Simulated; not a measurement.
# How long does r²SCAN take for C3H3FOS?

C3H3FOS (SMILES FCOC=C=S) has 9 atoms, and is taken here as neutral and with spin multiplicity 1. A run at the r²SCAN-D4/def2-SVP level (103 basis functions) needed 1.5 s, on 2 threads of an Intel Xeon at 2.7 GHz.

Neighbour distances include: C–S 1.56 Å, C–F 1.38 Å, C–O 1.36 to 1.39 Å, C–C 1.30 Å. Single points, run with an electronic-structure code. Each one ran with 2 threads of an Intel Xeon at 2.7 GHz.
- r²SCAN-D4 (def2-SVP, 103 functions; no search from other starts): 1.5 s; energy −688.78234 hartree
- HF (STO-3G, 37 functions): 0.26 s; energy −678.90808 hartree

No ratio is drawn from the two times, since the runs differ in settings.

The r²SCAN-D4/def2-SVP run was launched with `dft run input.yaml --threads 2 --pin off --max-ram 4350MiB --events-out events.jsonl --progress --plain --runs-dir runs`.

Each time is the wall time of a single run on a shared host, where other jobs can slow it. The times of the program are those of a development build of December 2026. Unless noted, its times include a search for a lower state from other starts. The results hold for the settings shown, and need not be converged.
